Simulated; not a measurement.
# Timings for Si2F: PBE, CCSD(T) and more

Si2F has 3 atoms, and is taken here as neutral and with spin multiplicity 6, which need not be its ground state. A run at the CCSD(T)/def2-QZVPP level (197 basis functions) took 30 s, on 4 threads of an Arm Neoverse V1.

Neighbour distances: Si–Si 2.33 Å, Si–F 1.61 Å. Single points, run with an electronic-structure code.

| Method | Basis | Energy (hartree) | Correlation energy (hartree) | Dipole (D) | Wall time | Hardware | Notes |
| --- | --- | --- | --- | --- | --- | --- | --- |
| BLYP | cc-pVDZ (50 functions) | −678.59343 | – | – | 1.5 s | 1 thread, AMD EPYC | unrestricted |
| PBE | cc-pVDZ (50 functions) | −678.22577 | – | – | 1.3 s | 1 thread, AMD EPYC | unrestricted |
| r²SCAN | cc-pVDZ (50 functions) | −678.53126 | – | 1.23 | 4.0 s | 1 thread, AMD EPYC | unrestricted; also forces |
| HF | cc-pVDZ (50 functions) | −677.16783 | – | – | 1.2 s | 1 thread, AMD EPYC | unrestricted |
| B3LYP | cc-pVDZ (50 functions) | −678.63512 | – | – | 2.3 s | 1 thread, AMD EPYC | unrestricted |
| PBE0 | cc-pVDZ (50 functions) | −678.28063 | – | 1.29 | 3.1 s | 1 thread, AMD EPYC | unrestricted; also forces |
| ωB97M-V | cc-pVDZ (50 functions) | −678.53642 | – | 1.31 | 9.0 s | 1 thread, AMD EPYC | unrestricted; also forces |
| B2PLYP | cc-pVDZ (50 functions) | −678.28647 | – | – | 2.7 s | 1 thread, AMD EPYC | 11 frozen orbitals; unrestricted |
| MP2 | cc-pVDZ (50 functions) | −677.44668 | −0.28110 | – | 2.3 s | 1 thread, AMD EPYC | 11 frozen orbitals; restricted open-shell; also forces |
| RPA@PBE | cc-pVDZ (50 functions) | −677.60977 | −0.47741 | – | 1.9 s | 1 thread, AMD EPYC | 11 frozen orbitals; unrestricted |
| CCSD(T) | cc-pVDZ (50 functions) | −677.47604 | −0.30821 | – | 11 s | 1 thread, AMD EPYC | 11 frozen orbitals; unrestricted; also forces |
| CCSD(T) | def2-TZVPP (115 functions) | −677.63711 | −0.40315 | – | 18 s | 1 × NVIDIA H100 + 2 threads, AMD EPYC 7R13 (Zen 3) | 11 frozen orbitals; unrestricted |
| CCSD(T) | def2-QZVPP (197 functions) | −677.69283 | −0.43664 | – | 30 s | 4 threads, Arm Neoverse V1 | 11 frozen orbitals; unrestricted |
| CCSDT(Q) | cc-pVDZ (50 functions) | −677.47792 | −0.31008 | – | 74 s | 1 thread, AMD EPYC | 11 frozen orbitals; unrestricted |

No ratio to PBE/cc-pVDZ is drawn for the higher levels, because of different hardware or settings or searches for a lower state. CCSDT(Q)/cc-pVDZ lies 1.88 millihartree below CCSD(T)/cc-pVDZ. A busy host probably lengthened the run of CCSD(T)/def2-TZVPP.

The CCSD(T)/def2-QZVPP run was launched with `dft run in.yaml --threads 4 --pin off --events-out ev --progress --plain --max-ram 9574MiB`.

Each time is the wall time of a single run on a shared host, where other jobs can slow it. Other jobs may have used the GPU too. The program was a development build of December 2026, and later builds may differ in speed. Unless noted, its times include a search for a lower state from other starts. Results belong to these settings; their convergence is not shown here.
